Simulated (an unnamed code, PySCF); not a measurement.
How long does MP2 take for C2H5N?

C2H5N has 8 atoms, and is taken here with a charge of +1 and with spin multiplicity 2. A run at the MP2/def2-QZVPP level (318 basis functions) needed 17 s in the unnamed code, on 4 threads of an Intel Xeon at 2.5 GHz (Skylake/Cascade Lake).

Neighbour distances: C–N 1.23 to 1.40 Å, C–H 1.09 to 1.10 Å. Single points, run with the unnamed code. Settings: unrestricted. Each run used 4 threads of an Intel Xeon at 2.5 GHz (Skylake/Cascade Lake).

Method     Basis                       Energy (hartree)  Correlation energy (hartree)  Wall time  Notes
LDA        def2-TZVPP                  −132.45746        –                             1.6 s
PBE-D4     def2-TZVPP                  −133.49287        –                             2.9 s
r²SCAN-D4  def2-TZVPP                  −133.58516        –                             4.9 s
B3LYP-D4   def2-TZVPP                  −133.67403        –                             3.9 s
PBE0-D4    def2-SVP (67 functions)     −133.35524        –                             1.4 s
ωB97M-V    def2-TZVPP                  −133.59141        –                             7.8 s
B2PLYP     def2-TZVPP                  −133.54213        –                             4.8 s      3 frozen orbitals
MP2        def2-QZVPP (318 functions)  −133.34885        −0.51147                      17 s       3 frozen orbitals
CCSD(T)    def2-TZVPP                  −133.37470        −0.54350                      60 s       3 frozen orbitals

No ratio to PBE-D4/def2-TZVPP is drawn for the higher levels, because of different settings or searches for a lower state.

Another geometry was used too. Neighbour distances: C–N 1.23 to 1.39 Å, C–H 1.10 to 1.11 Å. Single points, run with PySCF 2.14.0 (with in-house routines). Settings: unrestricted; density fitting. Each one ran with 1 thread of an Arm Neoverse V2.

Method     Basis                       Energy (hartree)
PBE        def2-SV(P) (52 functions)   −133.33018
BHandHLYP  def2-TZVPP (163 functions)  −133.58097

The MP2/def2-QZVPP run was launched with:
    dft run input.yaml --threads 4 --pin off --max-ram 10240MiB --backend cpu --events-out ev --progress --plain --runs-dir out

Times are wall-clock times, each measured once on a host shared with other jobs, which makes it rough. The unnamed code was a development build of December 2026, and later builds may differ in speed. Unless noted, its times include a search for a lower state from other starts. The results hold for the settings shown, and need not be converged.
